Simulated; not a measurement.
How long does CCSD(T) take for InH2Cl?

InH2Cl has 4 atoms, and is taken here with a charge of +1 and with spin multiplicity 2. A run at the CCSD(T)/def2-TZVPP level (120 basis functions) needed 11 s, on 4 threads of an Arm Neoverse V1.

Neighbour distances: In–Cl 2.28 Å, In–H 1.71 Å. Single points, run with an electronic-structure code. Settings: STO-3G (38 functions); unrestricted. Hardware for each run: 1 thread of an Arm Neoverse V1.

Method   Energy (hartree)  Correlation energy (hartree)  Wall time  Notes
PBE      −6140.21125       –                             3.6 s
revPBE   −6140.60022       –                             3.6 s
r²SCAN   −6141.19294       –                             9.0 s
HF       −6138.38411       –                             2.8 s
HSE06    −6140.60650       –                             4.5 s
PBE0     −6140.59419       –                             4.2 s
ωB97M-V  −6141.15672       –                             45 s
B2PLYP   −6140.37130       –                             5.1 s      23 frozen orbitals
MP2      −6138.41931       −0.03520                      2.8 s      23 frozen orbitals
RPA@PBE  −6138.49224       −0.14176                      5.7 s      23 frozen orbitals
full CI  −6138.44883       –                             45 s       23 frozen orbitals

No ratio to PBE is drawn for the higher levels, because of searches for a lower state.

Another geometry was used too. Neighbour distances: In–Cl 2.34 Å, In–H 1.70 Å. Single points, computed with an electronic-structure code. Settings: def2-TZVPP (120 functions); unrestricted; core potential. Hardware for each run: 4 threads of an Arm Neoverse V1.

Method   Energy (hartree)  Correlation energy (hartree)  Wall time  Notes
PBE-D4   −651.01530        –                             4.7 s
CCSD(T)  −650.04744        −0.48622                      11 s       9 frozen orbitals

No ratio is drawn from the two times, since the runs differ in settings.

The CCSD(T)/def2-TZVPP run was launched with:
    dft run in.yaml --threads 4 --pin off --events-out ev --progress --plain --max-ram 10444MiB

Each time is the wall time of a single run on a shared host, where other jobs can slow it. The program was a development build of December 2026, and later builds may differ in speed. Unless noted, its times include a search for a lower state from other starts. Results belong to these settings; their convergence is not shown here.
